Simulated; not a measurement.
# C4H5B2Br: results and run times by method

C4H5B2Br (SMILES BC1=C(Br)C=CB1) has 12 atoms, and is taken here as neutral and with spin multiplicity 1. A run at the r²SCAN-D4/def2-SVP level (141 basis functions) needed 8.1 s, on 2 threads of an AMD EPYC (Zen 3). Every run below took under ten seconds.

Neighbour distances include: C–Br 1.88 Å, C–C 1.34 to 1.48 Å, B–C 1.53 to 1.58 Å, C–H 1.08 Å. Single points, computed with an electronic-structure code. Each run used 2 threads of an AMD EPYC (Zen 3).

| Method | Basis | Energy (hartree) | HOMO–LUMO gap (eV) | Wall time | Notes |
| --- | --- | --- | --- | --- | --- |
| r²SCAN-D4 | def2-SVP (141 functions) | −2778.61057 | 2.06 | 8.1 s | no search from other starts |
| HF | STO-3G (53 functions) | −2745.87329 | – | 1.8 s |  |

No ratio is drawn from the two times, since the runs differ in settings.

The r²SCAN-D4/def2-SVP run was launched with `dft run input.yaml --threads 2 --pin off --max-ram 5220MiB --events-out events.jsonl --progress --plain --runs-dir runs`.

Times are wall-clock times, each measured once on a shared host, where other jobs can slow it. The times of the program are those of a development build of December 2026. Unless noted, its times include a search for a lower state from other starts. The results hold for the settings shown, and need not be converged.
